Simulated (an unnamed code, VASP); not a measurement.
# How long does B3LYP take for Ge?

The system is a crystal of composition Ge. A relaxation of cell and atoms at the B3LYP level (1 atom, 6×6×5 k mesh) took 44 s in the unnamed code, on one NVIDIA H100 GPU and 2 threads of an AMD EPYC 7R13 (Zen 3).

Starting cell: 1 atom, space group Cmmm, edges of 2.952, 2.952 and 2.698 Å, angles of 90°, 90° and 123.5°, 19.61 Å³ per atom. Relaxations of cell and atoms, computed with the unnamed code. Settings: no spin polarisation.

| Method | Basis | k mesh | Relaxed volume (Å³/atom) | Gap (eV) | Wall time | Hardware | Notes |
| --- | --- | --- | --- | --- | --- | --- | --- |
| PBE | PAW, 420 eV | 11×11×10 | 19.40 | none | 18 s | 2 threads, Arm Neoverse N1 |  |
| r²SCAN | PAW, 500 eV | 16×16×16 | 18.72 | none | 3.9 min | 1 thread, Intel Xeon at 2.5 GHz (Skylake/Cascade Lake) | also fields on a grid |
| HF | PAW, 420 eV | 6×6×5 | 20.76 | none | 48 s | 1 × NVIDIA H100 + 2 threads, AMD EPYC 7R13 (Zen 3) |  |
| B3LYP | PAW, 420 eV | 6×6×5 | 20.72 | none | 44 s | 1 × NVIDIA H100 + 2 threads, AMD EPYC 7R13 (Zen 3) | also fields on a grid |
| HSE06 | PAW, 420 eV | 6×6×5 | 19.23 | none | 43 s | 1 × NVIDIA H100 + 2 threads, AMD EPYC 7R13 (Zen 3) | also fields on a grid |
| PBE0 | PAW, 420 eV | 6×6×5 | 19.18 | none | 55 s | 1 × NVIDIA H100 + 2 threads, AMD EPYC 7R13 (Zen 3) |  |

No ratio to PBE is drawn for the higher levels, since the runs differ in hardware and settings.

The cell is the same as at the start above. Single points, computed with VASP 6.6.1. Settings: plane waves to 520 eV with PAW (Ge_d); an 8×8×6 k mesh; no spin polarisation.

| Method | Gap (eV) | Pressure (GPa) | Hardware |
| --- | --- | --- | --- |
| PBE | none | −1.7 | 1 MPI rank, Intel Xeon Platinum 8259CL (Cascade Lake) |
| r²SCAN | none | −4.3 | 1 MPI rank, AMD EPYC 9R45 (Zen 5) |
| HSE06 | none | −4.2 | 2 MPI ranks, Intel Xeon Platinum 8259CL (Cascade Lake) |

r²SCAN and HSE06 include a first step with PBE.

Each step of the HSE06 (VASP) run was launched with `mpirun -np 2 vasp_std > vasp.out`.

Each time is the wall time of a single run on a host shared with other jobs, which makes it rough. Other jobs may have used the GPU too. The times of the unnamed code are those of a development build of December 2026. The 6×6×5 mesh is coarse, and a denser one would cost more. The results hold for the settings shown, and need not be converged.
